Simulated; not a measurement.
# Cs2I: results and run times by method

Cs2I has 3 atoms, and is taken here as neutral and with spin multiplicity 2. A run at the CCSD(T)/def2-TZVPP level (122 basis functions) took 17 s, on 4 threads of an Intel Xeon Platinum 8259CL (Cascade Lake), building on an earlier run. Every run below took under a minute.

Neighbour distances: Cs–Cs 4.82 Å, Cs–I 3.56 Å. Single points, run with an electronic-structure code. Settings: unrestricted; no search from other starts; core potential; started from an earlier run. Each one ran with 4 threads of an Intel Xeon Platinum 8259CL (Cascade Lake).

| Method | Basis | Energy (hartree) | Correlation energy (hartree) | Wall time | Notes |
| --- | --- | --- | --- | --- | --- |
| PBE-D4 | def2-TZVP (108 functions) | −338.11647 | – | 2.1 s |  |
| B97M-V | def2-TZVP (108 functions) | −338.12498 | – | 9.0 s |  |
| r²SCAN-D4 | def2-TZVP (108 functions) | −338.25221 | – | 4.2 s |  |
| HF | def2-TZVP (108 functions) | −336.48899 | – | 0.85 s |  |
| LC-ωPBE | def2-TZVP (108 functions) | −338.19681 | – | 2.8 s |  |
| r²SCANh-D4 | def2-TZVP (108 functions) | −338.22907 | – | 4.5 s |  |
| ωB97M-V | def2-TZVP (108 functions) | −337.95436 | – | 9.5 s |  |
| MP2 | def2-TZVP (108 functions) | −337.19844 | −0.70944 | 1.5 s | 4 frozen orbitals |
| RPA@PBE | def2-TZVP (108 functions) | −337.41251 | −0.94339 | 3.2 s | 4 frozen orbitals |
| CCSD(T) | def2-TZVPP (122 functions) | −337.28699 | −0.79760 | 17 s | 4 frozen orbitals |

No ratio to PBE-D4/def2-TZVP is drawn for the higher levels, because of different settings or a start from an earlier run.

The CCSD(T)/def2-TZVPP run was launched with `dft run in.yaml --threads 4 --pin off --events-out ev --progress --plain --max-ram 3916MiB`.

Times are wall-clock times, each measured once on a host shared with other jobs, which makes it rough. The times of the program are those of a development build of December 2026. Results belong to these settings; their convergence is not shown here.
